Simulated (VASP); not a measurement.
# What PBE and r²SCAN cost for MgSiH6O6

The system is a periodic cell of composition MgSiH6O6. A run at the r²SCAN level (28 atoms, 5×4×3 k mesh) finished in 18 min in VASP, with 1 MPI rank on an Intel Xeon Platinum 8559C (Emerald Rapids).

Cell: 28 atoms, space group P2_1, edges of 5.141, 5.237 and 7.390 Å, angles of 90°, 90.1° and 90°, 7.11 Å³ per atom. Single points with forces, stress and field gradients, computed with VASP 6.6.1. Settings: plane waves to 520 eV with PAW (H, Mg, O, Si); a 5×4×3 k mesh; no spin polarisation. Each run used 1 MPI rank on an Intel Xeon Platinum 8559C (Emerald Rapids).
- PBE: 8.1 min; gap 5.43 eV, pressure 0.1 GPa, largest force 0.149 eV/Å
- r²SCAN: 18 min; gap 6.09 eV, pressure −5.8 GPa, largest force 0.484 eV/Å

No ratio is drawn from the two times, since the runs differ in settings. The gap is 0.66 eV wider with r²SCAN than with PBE. The time of r²SCAN includes a first step with PBE, which took 5.7 min.

Each step of the r²SCAN run was launched with `mpirun -np 1 vasp_std > vasp.out`.

Each time is the wall time of a single run on a host shared with other jobs, which makes it rough. Gaps are read on the k mesh, which can miss the band edges. Results belong to these settings; their convergence is not shown here.
